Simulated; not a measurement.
# SnGeSiH: results and run times by method

SnGeSiH (SMILES [Ge]#[Si][SnH]) has 4 atoms, and is taken here as neutral and with spin multiplicity 2. A run at the r²SCAN-D4/def2-SVP level (81 basis functions) finished in 8.7 s, on 1 thread of an Arm Neoverse V2.

Neighbour distances: Sn–Si 2.49 Å, Ge–Si 2.26 Å, Sn–H 1.85 Å. Single points, run with an electronic-structure code. Settings: unrestricted. Each one ran with 1 thread of an Arm Neoverse V2.

| Method | Basis | Energy (hartree) | Wall time | Notes |
| --- | --- | --- | --- | --- |
| r²SCAN-D4 | def2-SVP (81 functions) | −2581.02342 | 8.7 s | no search from other starts; core potential |
| HF | STO-3G (55 functions) | −8301.07175 | 13 s |  |

No cost ratio is given, since the runs differ in settings. ⟨S²⟩ of the unrestricted determinant reaches 1.11, against 0.75 for a pure spin state.

The r²SCAN-D4/def2-SVP run was launched with `dft run input.yaml --threads 1 --pin off --max-ram 2610MiB --events-out events.jsonl --progress --plain --runs-dir runs`.

Each time is the wall time of a single run on a shared host, where other jobs can slow it. The program was a development build of December 2026, and later builds may differ in speed. Unless noted, its times include a search for a lower state from other starts. The results hold for the settings shown, and need not be converged.
